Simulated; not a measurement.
# What HF and r²SCAN cost for CGeOS

CGeOS (SMILES O=C=[S]=[Ge]) has 4 atoms, and is taken here as neutral and with spin multiplicity 3, which need not be its ground state. A run at the r²SCAN-D4/def2-SVP level (78 basis functions) needed 2.3 s, on 1 thread of an Intel Xeon Platinum 8488C (Sapphire Rapids). Every run below took under ten seconds.

Neighbour distances: Ge–S 2.25 Å, C–S 1.63 Å, C–O 1.18 Å. Single points, computed with an electronic-structure code. Settings: unrestricted. Each one ran with 1 thread of an Intel Xeon Platinum 8488C (Sapphire Rapids).

| Method | Basis | Energy (hartree) | Wall time | Notes |
| --- | --- | --- | --- | --- |
| r²SCAN-D4 | def2-SVP (78 functions) | −2587.89503 | 2.3 s | no search from other starts |
| HF | STO-3G (37 functions) | −2556.03822 | 2.3 s |  |

No cost ratio is given, since the runs differ in settings.

The r²SCAN-D4/def2-SVP run was launched with `dft run input.yaml --threads 1 --pin off --max-ram 2610MiB --events-out events.jsonl --progress --plain --runs-dir runs`.

Times are wall-clock times, each measured once on a shared host, where other jobs can slow it. The times of the program are those of a development build of December 2026. Unless noted, its times include a search for a lower state from other starts. The results hold for the settings shown, and need not be converged.
